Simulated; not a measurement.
Timings for CH5BFNOSi: LDA, CCSD(T) and more

CH5BFNOSi (SMILES NC1OB[SiH]1F) has 11 atoms, and is taken here as neutral and with spin multiplicity 1. A run at the CCSD(T)/def2-TZVPP level (267 basis functions) needed 4.4 min, on 4 threads of an Arm Neoverse V1. Every run below took under five minutes.

Neighbour distances include: Si–F 1.61 Å, Si–C 1.92 Å, B–Si 2.02 Å, C–O 1.53 Å. Single points, run with an electronic-structure code. Each run used 4 threads of an Arm Neoverse V1.

Method      Basis                       Energy (hartree)  Correlation energy (hartree)  HOMO–LUMO gap (eV)  Dipole (D)  Wall time  Notes
LDA         def2-TZVPP (267 functions)  −582.05072        –                             3.69                –           1.5 s
BLYP-D4     def2-TZVPP (267 functions)  −585.42213        –                             3.89                –           2.7 s
B97M-V      def2-TZVPP (267 functions)  −585.33946        –                             4.33                –           11 s
r²SCAN-D4   def2-TZVPP (267 functions)  −585.29918        –                             4.31                1.11        6.0 s      also forces
HSE06-D4    def2-TZVPP (267 functions)  −585.01438        –                             5.28                –           3.8 s
PBE0-D4     def2-TZVPP (267 functions)  −585.03558        –                             6.07                –           3.4 s
r²SCANh-D4  def2-TZVPP (267 functions)  −585.28145        –                             5.14                –           6.0 s
B2PLYP      def2-TZVPP (267 functions)  −585.14864        –                             –                   –           7.0 s      10 frozen orbitals
MP2         def2-QZVPP (505 functions)  −584.52081        −1.15719                      –                   –           27 s       10 frozen orbitals
RPA@PBE     def2-TZVPP (267 functions)  −584.97703        −1.71222                      –                   –           7.5 s      10 frozen orbitals
CCSD(T)     def2-TZVPP (267 functions)  −584.48870        −1.14803                      –                   –           4.4 min    10 frozen orbitals

At the same numerical settings on the same kind of machine, B2PLYP/def2-TZVPP took about 4.7 times as long as LDA/def2-TZVPP, RPA@PBE/def2-TZVPP about 5.0 times and CCSD(T)/def2-TZVPP about 180 times. No ratio to LDA/def2-TZVPP is drawn for r²SCAN-D4/def2-TZVPP or MP2/def2-QZVPP, since the runs differ in settings.

The CCSD(T)/def2-TZVPP run was launched with:
    dft run in.yaml --threads 4 --pin off --events-out ev --progress --plain --max-ram 10444MiB

Times are wall-clock times, each measured once on a shared host, where other jobs can slow it. The times of the program are those of a development build of December 2026. Unless noted, its times include a search for a lower state from other starts. Results belong to these settings; their convergence is not shown here.
